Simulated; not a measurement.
# How long does PBE0 take for Cd2O2?

Cd2O2 has 4 atoms, and is taken here as neutral and with spin multiplicity 3, which need not be its ground state. A run at the PBE0-D4/def2-TZVP level (142 basis functions) took 9.0 s, on 4 threads of an Arm Neoverse V1. Every run below took under ten seconds.

Neighbour distances: Cd–Cd 2.71 Å, Cd–O 2.10 Å. Single points, computed with an electronic-structure code. Settings: def2-TZVP (142 functions); unrestricted; no search from other starts; core potential. Hardware for each run: 4 threads of an Arm Neoverse V1.
- PBE-D4 (started from an earlier run): 2.9 s; energy −485.78250 hartree
- r²SCAN-D4 (started from an earlier run): 8.0 s; energy −485.96372 hartree
- PBE0-D4: 9.0 s; energy −485.73155 hartree

No ratio to PBE-D4 is drawn for r²SCAN-D4 or PBE0-D4, because of different settings or a start from an earlier run.

The PBE0-D4 run was launched with `dft run in.yaml --threads 4 --pin off --events-out ev --progress --plain --max-ram 3916MiB`.

Each time is the wall time of a single run on a host shared with other jobs, which makes it rough. The program was a development build of December 2026, and later builds may differ in speed. Results belong to these settings; their convergence is not shown here.
